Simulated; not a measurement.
# The cost of calculations on AlSi2H2OCl

AlSi2H2OCl has 7 atoms, and is taken here as neutral and with spin multiplicity 1. A run at the r²SCAN-D4/def2-SVP level (96 basis functions) took 6.6 s, on 1 thread of an AMD EPYC (Zen 3). Every run below took under ten seconds.

Neighbour distances include: Al–Cl 2.07 Å, Si–Si 2.34 Å, Al–Si 2.41 to 2.81 Å, Si–O 1.62 Å. No bond of normal length joins AlSi2OCl, H and H, which come within 0.80 Å. Single points, computed with an electronic-structure code. Hardware for each run: 1 thread of an AMD EPYC (Zen 3).
- r²SCAN-D4 (def2-SVP, 96 functions; no search from other starts): 6.6 s; energy −1357.45103 hartree, HOMO–LUMO gap 0.51 eV
- HF (STO-3G, 43 functions): 1.1 s; energy −1339.76433 hartree

No cost ratio is given, since the runs differ in settings.

The r²SCAN-D4/def2-SVP run was launched with `dft run input.yaml --threads 1 --pin off --max-ram 2610MiB --events-out events.jsonl --progress --plain --runs-dir runs`.

Each time is the wall time of a single run on a host shared with other jobs, which makes it rough. The times of the program are those of a development build of December 2026. Unless noted, its times include a search for a lower state from other starts. The results hold for the settings shown, and need not be converged.
